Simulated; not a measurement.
# How long does r²SCAN take for C2H8BNNa?

C2H8BNNa has 13 atoms, and is taken here with a charge of +1 and with spin multiplicity 1. A run at the r²SCAN-D4/def2-SVP level (111 basis functions) took 2.4 s, on 2 threads of an Arm Neoverse V1.

Neighbour distances include: Na–B 2.90 Å, C–N 1.45 Å, C–C 1.53 Å, B–N 1.36 Å. Single points, computed with an electronic-structure code. Each one ran with 2 threads of an Arm Neoverse V1.

| Method | Basis | Energy (hartree) | Wall time | Notes |
| --- | --- | --- | --- | --- |
| r²SCAN-D4 | def2-SVP (111 functions) | −322.45023 | 2.4 s | no search from other starts |
| HF | STO-3G (37 functions) | −317.42550 | 0.16 s |  |

No ratio is drawn from the two times, since the runs differ in settings.

The r²SCAN-D4/def2-SVP run was launched with `dft run input.yaml --threads 2 --pin off --max-ram 4350MiB --events-out events.jsonl --progress --plain --runs-dir runs`.

Times are wall-clock times, each measured once on a shared host, where other jobs can slow it. The times of the program are those of a development build of December 2026. Unless noted, its times include a search for a lower state from other starts. Results belong to these settings; their convergence is not shown here.
